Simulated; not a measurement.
Timings for Mg12HO12: r²SCAN and HSE06

The system is a supercell of composition Mg12HO12 with a charge of −1 per cell. A run at the HSE06 level (25 atoms, 1×1×1 shifted k mesh) finished in 16 s, on one NVIDIA H100 GPU and 4 threads of an AMD EPYC 7R13 (Zen 3).

Cell: 25 atoms, edges of 5.960, 5.960 and 8.940 Å, angles of 60°, 8.98 Å³ per atom. Single points with forces, populations and analysis of states, computed with an electronic-structure code. Settings: a 1×1×1 shifted k mesh; no spin polarisation; symmetry off.

Method  Basis        Gap (eV)  Largest force (eV/Å)  Wall time  Hardware
r²SCAN  PAW, 500 eV  3.85      0.146                 7.0 s      4 threads, AMD EPYC 7R13 (Zen 3)
HSE06   PAW, 420 eV  4.74      0.124                 16 s       1 × NVIDIA H100 + 4 threads, AMD EPYC 7R13 (Zen 3)

No cost ratio is given, since the runs differ in hardware and settings.

The HSE06 run was launched with:
    dft run in.yaml --threads 4 --pin off --max-ram 61750MiB --runs-dir r --events-out ev --progress --plain --backend cuda --devices 0, --max-vram 37GiB

Times are wall-clock times, each measured once on a host shared with other jobs, which makes it rough. Other jobs may have used the GPU too. The program was a development build of December 2026, and later builds may differ in speed. Gaps lie between the cell's highest filled and lowest empty level on the k mesh. The 1×1×1 mesh is coarse, and a denser one would cost more. Results belong to these settings; their convergence is not shown here.
